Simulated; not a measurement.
# What r²SCAN and revPBE0 cost for GeSiH5SI

GeSiH5SI has 9 atoms, and is taken here with a charge of +1 and with spin multiplicity 2. A run at the revPBE0-D3(BJ)-ATM/ANO-RCC-VTZP level (249 basis functions) took 45 s, on 4 threads of an AMD EPYC 9R45 (Zen 5).

Neighbour distances include: Si–I 2.43 Å, Ge–S 2.23 Å, Si–S 2.12 Å, Ge–H 1.53 to 1.54 Å. Single point, computed with an electronic-structure code. Settings: ANO-RCC-VTZP (249 functions); unrestricted. revPBE0-D3(BJ)-ATM took 45 s on 4 threads of an AMD EPYC 9R45 (Zen 5). Result: energy −9906.23836 hartree.

Another geometry was used too. Neighbour distances include: Si–I 2.46 Å, Ge–S 2.26 Å, Si–S 2.11 Å, Ge–H 1.53 to 1.59 Å. The geometry need not be a minimum. Single point, run with an electronic-structure code. Settings: x2c-TZVPPall (262 functions); unrestricted. r²SCAN took 24 s on 4 threads of an AMD EPYC 9R45 (Zen 5). Result: energy −9906.48284 hartree.

The revPBE0-D3(BJ)-ATM/ANO-RCC-VTZP run was launched with `dft run in.yaml --threads 4 --pin off --events-out ev --progress --plain --max-ram 10444MiB`.

Times are wall-clock times, each measured once on a host shared with other jobs, which makes it rough. The times of the program are those of a development build of December 2026. Unless noted, its times include a search for a lower state from other starts. The results hold for the settings shown, and need not be converged.
